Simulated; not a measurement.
# InPH3F3: results and run times by method

InPH3F3 has 8 atoms, and is taken here with a charge of +1 and with spin multiplicity 2. A run at the PBE0-D4/def2-TZVP level (198 basis functions) needed 25 s, on 4 threads of an Intel Xeon at 2.5 GHz, building on an earlier run.

Neighbour distances: In–P 2.83 Å, P–F 1.59 Å, In–H 1.73 Å. Single points, run with an electronic-structure code. Settings: def2-TZVP (198 functions); unrestricted; no search from other starts; core potential; started from an earlier run. Hardware for each run: 4 threads of an Intel Xeon at 2.5 GHz.
- PBE-D4: 10 s; energy −832.23292 hartree
- r²SCAN-D4: 33 s; energy −832.59067 hartree
- PBE0-D4: 25 s; energy −832.24645 hartree

No ratio to PBE-D4 is drawn for r²SCAN-D4 or PBE0-D4, because of a start from an earlier run.

The PBE0-D4 run was launched with `dft run in.yaml --threads 4 --pin off --events-out ev --progress --plain --max-ram 3916MiB`.

Times are wall-clock times, each measured once on a host shared with other jobs, which makes it rough. The program was a development build of December 2026, and later builds may differ in speed. Results belong to these settings; their convergence is not shown here.
